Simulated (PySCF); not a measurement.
# C6H13OP: results and run times by method

C6H13OP (SMILES CC1CC[PH](=O)CC1) has 21 atoms, and is taken here as neutral and with spin multiplicity 1. An NMR calculation at the PBE0/pcSseg-1 level (208 basis functions) needed 35 s in PySCF, on 1 thread of an Arm Neoverse V2. Every run below took under a minute.

Neighbour distances include: P–O 1.49 Å, C–P 1.82 Å, C–C 1.52 to 1.53 Å, P–H 1.43 Å. NMR calculations, computed with PySCF 2.14.0 (with in-house routines). Settings: pcSseg-1 (208 functions); density fitting. Hardware for each run: 1 thread of an Arm Neoverse V2.
- PBE: 45 s; mean C shielding 147.0 ppm, mean H shielding 29.39 ppm, HOMO–LUMO gap 5.92 eV
- PBE0 (continuum solvent, dichloromethane): 35 s; mean C shielding 154.3 ppm, mean H shielding 29.47 ppm, HOMO–LUMO gap 8.71 eV

No cost ratio is given, since the runs differ in settings.

Times are wall-clock times, each measured once on a shared host, where other jobs can slow it. Results belong to these settings; their convergence is not shown here.
